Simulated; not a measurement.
CH5FOSSi at 11 levels of theory: results, times and hardware

CH5FOSSi (SMILES FC(S)O[SiH3]) has 10 atoms, and is taken here as neutral and with spin multiplicity 1. A run at the CCSD(T)/def2-TZVPP level (247 basis functions) finished in 2.2 min, on 4 threads of an Arm Neoverse V2.

Neighbour distances include: C–S 1.83 Å, Si–O 1.67 Å, C–F 1.37 Å, C–O 1.36 Å. Single points, computed with an electronic-structure code. Each run used 4 threads of an Arm Neoverse V2.

Method      Basis                       Energy (hartree)  Correlation energy (hartree)  HOMO–LUMO gap (eV)  Dipole (D)  Wall time  Notes
LDA         def2-TZVPP (247 functions)  −899.92122        –                             5.14                –           1.1 s
BLYP-D4     def2-TZVPP (247 functions)  −903.97326        –                             5.15                –           1.8 s
B97M-V      def2-TZVPP (247 functions)  −903.76704        –                             5.81                –           8.0 s
r²SCAN-D4   def2-TZVPP (247 functions)  −903.84981        –                             5.80                1.42        4.2 s      also forces
HSE06-D4    def2-TZVPP (247 functions)  −903.49902        –                             6.68                –           2.8 s
PBE0-D4     def2-TZVPP (247 functions)  −903.52319        –                             7.47                –           2.7 s
r²SCAN0-D4  def2-TZVPP (247 functions)  −903.81239        –                             7.86                –           4.2 s
B2PLYP      def2-TZVPP (247 functions)  −903.61744        –                             –                   –           4.6 s      13 frozen orbitals
MP2         def2-SVPD (157 functions)   −901.97673        −0.77640                      –                   –           3.6 s      13 frozen orbitals; also forces
RPA@PBE     def2-TZVPP (247 functions)  −903.16914        −1.55348                      –                   –           5.5 s      13 frozen orbitals
CCSD(T)     def2-TZVPP (247 functions)  −902.72151        −1.03379                      –                   –           2.2 min    13 frozen orbitals

On like hardware and at like settings, B2PLYP/def2-TZVPP took about 4.2 times as long as LDA/def2-TZVPP, RPA@PBE/def2-TZVPP about 5.0 times and CCSD(T)/def2-TZVPP about 120 times. No ratio to LDA/def2-TZVPP is drawn for r²SCAN-D4/def2-TZVPP or MP2/def2-SVPD, since the runs differ in settings.

The CCSD(T)/def2-TZVPP run was launched with:
    dft run in.yaml --threads 4 --pin off --events-out ev --progress --plain --max-ram 10444MiB

Each time is the wall time of a single run on a shared host, where other jobs can slow it. The times of the program are those of a development build of December 2026. Unless noted, its times include a search for a lower state from other starts. The results hold for the settings shown, and need not be converged.
